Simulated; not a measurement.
# The cost of calculations on C4H3BrF2O2

C4H3BrF2O2 (SMILES O=C(O)C=C(Br)C(F)F) has 12 atoms, and is taken here as neutral and with spin multiplicity 1. A run at the CCSD(T)/def2-SVP level (159 basis functions) took 94 s, on 4 threads of an Arm Neoverse V1. Every run below took under five minutes.

Neighbour distances include: C–Br 1.89 Å, C–F 1.35 to 1.36 Å, C–O 1.21 to 1.35 Å, C–C 1.34 to 1.52 Å. Single points, run with an electronic-structure code. Each run used 4 threads of an Arm Neoverse V1.

| Method | Basis | Energy (hartree) | Correlation energy (hartree) | Wall time | Notes |
| --- | --- | --- | --- | --- | --- |
| MP2 | def2-TZVPP (338 functions) | −3076.30023 | −1.86357 | 16 s | 17 frozen orbitals |
| CCSD(T) | def2-SVP (159 functions) | −3075.06735 | −1.55285 | 94 s | 17 frozen orbitals |

No cost ratio is given, since the runs differ in settings.

Another geometry was used too. Neighbour distances include: C–Br 1.88 Å, C–F 1.35 Å, C–O 1.20 to 1.33 Å, C–C 1.33 to 1.51 Å. Single point, computed with an electronic-structure code. Settings: def2-SVP (159 functions); no search from other starts. r²SCAN-D4 took 2.6 s on 4 threads of an Arm Neoverse V1. Result: energy −3077.56424 hartree.

The CCSD(T)/def2-SVP run was launched with `dft run input.yaml --threads 4 --pin off --max-ram 7830MiB --events-out events.jsonl --progress --plain --runs-dir runs`.

Times are wall-clock times, each measured once on a shared host, where other jobs can slow it. The times of the program are those of a development build of December 2026. Unless noted, its times include a search for a lower state from other starts. The results hold for the settings shown, and need not be converged.
